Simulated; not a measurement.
# NHSe at 12 levels of theory: results, times and hardware

NHSe has 3 atoms, and is taken here as neutral and with spin multiplicity 3, which need not be its ground state. A run at the CCSDTQ/cc-pVDZ level (46 basis functions) finished in 56 s, on one NVIDIA H100 GPU and 2 threads of an AMD EPYC 7R13 (Zen 3). Every run below took under a minute.

Neighbour distances: N–Se 1.65 Å, Se–H 1.54 Å. Single points, computed with an electronic-structure code. Settings: cc-pVDZ (46 functions); unrestricted.

| Method | Energy (hartree) | Correlation energy (hartree) | Dipole (D) | Wall time | Hardware | Notes |
| --- | --- | --- | --- | --- | --- | --- |
| LDA | −2452.85751 | – | – | 0.70 s | 1 thread, AMD EPYC 7R13 (Zen 3) |  |
| PBE | −2456.31980 | – | – | 1.6 s | 1 thread, AMD EPYC 7R13 (Zen 3) |  |
| r²SCAN | −2456.70456 | – | 2.28 | 2.5 s | 1 thread, AMD EPYC 7R13 (Zen 3) | also forces |
| HF | −2454.74555 | – | – | 0.82 s | 1 thread, AMD EPYC 7R13 (Zen 3) |  |
| B3LYP | −2456.77699 | – | – | 1.4 s | 1 thread, AMD EPYC 7R13 (Zen 3) |  |
| PBE0 | −2456.39590 | – | 2.27 | 1.8 s | 1 thread, AMD EPYC 7R13 (Zen 3) | also forces |
| ωB97M-V | −2456.58342 | – | 2.26 | 6.0 s | 1 thread, AMD EPYC 7R13 (Zen 3) | also forces |
| B2PLYP | −2456.25995 | – | – | 1.6 s | 1 thread, AMD EPYC 7R13 (Zen 3) | 15 frozen orbitals |
| RPA@PBE | −2455.12069 | −0.41205 | – | 1.8 s | 1 thread, AMD EPYC 7R13 (Zen 3) | 15 frozen orbitals |
| CCSD(T) | −2455.00891 | −0.26336 | – | 4.4 s | 1 thread, AMD EPYC 7R13 (Zen 3) | 15 frozen orbitals; also forces |
| CCSDT(Q) | −2455.01069 | −0.26513 | – | 19 s | 1 thread, AMD EPYC 7R13 (Zen 3) | 15 frozen orbitals |
| CCSDTQ | −2455.01063 | −0.26507 | – | 56 s | 1 × NVIDIA H100 + 2 threads, AMD EPYC 7R13 (Zen 3) | 15 frozen orbitals |

No ratio to PBE is drawn for the higher levels, because of different hardware or settings or searches for a lower state. CCSDTQ lies 1.72 millihartree below CCSD(T). A busy host probably lengthened the run of CCSDTQ.

The CCSDTQ run was launched with `dft run in.yaml --threads 2 --pin off --events-out ev --progress --plain --max-ram 24576MiB --backend cuda --devices 0, --max-vram 18GiB`.

Times are wall-clock times, each measured once on a shared host, where other jobs can slow it. Other jobs may have used the GPU too. The program was a development build of December 2026, and later builds may differ in speed. Unless noted, its times include a search for a lower state from other starts. Results belong to these settings; their convergence is not shown here.
